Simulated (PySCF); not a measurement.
# C6H3O4S: results and run times by method

C6H3O4S (SMILES C#Cc1ccc(S(=O)(=O)[O-])o1) has 14 atoms, and is taken here with a charge of −1 and with spin multiplicity 1. A run at the PBE0/def2-SVP level (173 basis functions) finished in 13 s in PySCF, on 1 thread of an Intel Xeon Platinum 8488C (Sapphire Rapids).

Neighbour distances include: S–O 1.46 Å, C–S 1.83 Å, C–O 1.33 to 1.36 Å, C–C 1.20 to 1.41 Å. Single point, run with PySCF 2.14.0 (with in-house routines). Settings: def2-SVP (173 functions); density fitting. PBE0 took 13 s on 1 thread of an Intel Xeon Platinum 8488C (Sapphire Rapids). Result: energy −928.19414 hartree, HOMO–LUMO gap 4.69 eV.

The geometry is the same as above. NMR calculation with field gradients and fields on a grid, computed with PySCF 2.14.0 (with in-house routines). Settings: 6-31G* (164 functions); density fitting. KT2 took 50 s on 1 thread of an Intel Xeon Platinum 8488C (Sapphire Rapids). Result: mean C shielding 94.0 ppm, mean H shielding 27.66 ppm, HOMO–LUMO gap 2.76 eV.

Each time is the wall time of a single run on a host shared with other jobs, which makes it rough. The results hold for the settings shown, and need not be converged.
